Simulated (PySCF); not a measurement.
# Timings for Ca4S4: ωB97X-D and PBE0

Ca4S4 has 8 atoms, and is taken here as neutral and with spin multiplicity 1. An NMR calculation at the PBE0/pcSseg-1 level (248 basis functions) needed 2.5 min in PySCF, on 1 thread of an Intel Xeon at 2.5 GHz.

Neighbour distances: Ca–Ca 3.53 to 3.54 Å, Ca–S 2.65 to 2.66 Å. NMR calculations, run with PySCF 2.14.0 (with in-house routines). Settings: density fitting. Each one ran with 1 thread of an Intel Xeon at 2.5 GHz.
- PBE0 (pcSseg-1, 248 functions; also field gradients and a triplet excitation): 2.5 min; HOMO–LUMO gap 4.77 eV
- ωB97X-D (pcSseg-0, 140 functions; continuum solvent, dimethylsulfoxide): 59 s; HOMO–LUMO gap 8.43 eV

No ratio is drawn from the two times, since the runs differ in settings.

Times are wall-clock times, each measured once on a host shared with other jobs, which makes it rough. Results belong to these settings; their convergence is not shown here.
